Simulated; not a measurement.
# What PBE and CCSD(T) cost for CHCuO2

CHCuO2 has 5 atoms, and is taken here with a charge of +1 and with spin multiplicity 2. A run at the CCSD(T)/def2-TZVPP level (171 basis functions) finished in 4.9 min, on 4 threads of an Intel Xeon at 2.5 GHz, building on an earlier run. Every run below took under ten minutes.

Neighbour distances: Cu–O 1.77 Å, Cu–C 1.78 Å, C–O 1.13 Å, O–H 0.96 Å. Single points, computed with an electronic-structure code. Settings: unrestricted; no search from other starts; started from an earlier run. Hardware for each run: 4 threads of an Intel Xeon at 2.5 GHz.
- PBE-D4 (def2-TZVP, 144 functions): 6.5 s; energy −1829.01498 hartree
- r²SCAN-D4 (def2-TZVP, 144 functions): 7.0 s; energy −1829.34974 hartree
- PBE0-D4 (def2-TZVP, 144 functions): 10 s; energy −1828.99424 hartree
- CCSD(T) (def2-TZVPP, 171 functions; 12 frozen orbitals): 4.9 min; energy −1827.98988 hartree, correlation energy −1.06868 hartree

No ratio to PBE-D4/def2-TZVP is drawn for r²SCAN-D4/def2-TZVP, PBE0-D4/def2-TZVP or CCSD(T)/def2-TZVPP, because of different settings or a start from an earlier run.

The CCSD(T)/def2-TZVPP run was launched with `dft run in.yaml --threads 4 --pin off --events-out ev --progress --plain --max-ram 3916MiB`.

Times are wall-clock times, each measured once on a host shared with other jobs, which makes it rough. The times of the program are those of a development build of December 2026. Results belong to these settings; their convergence is not shown here.
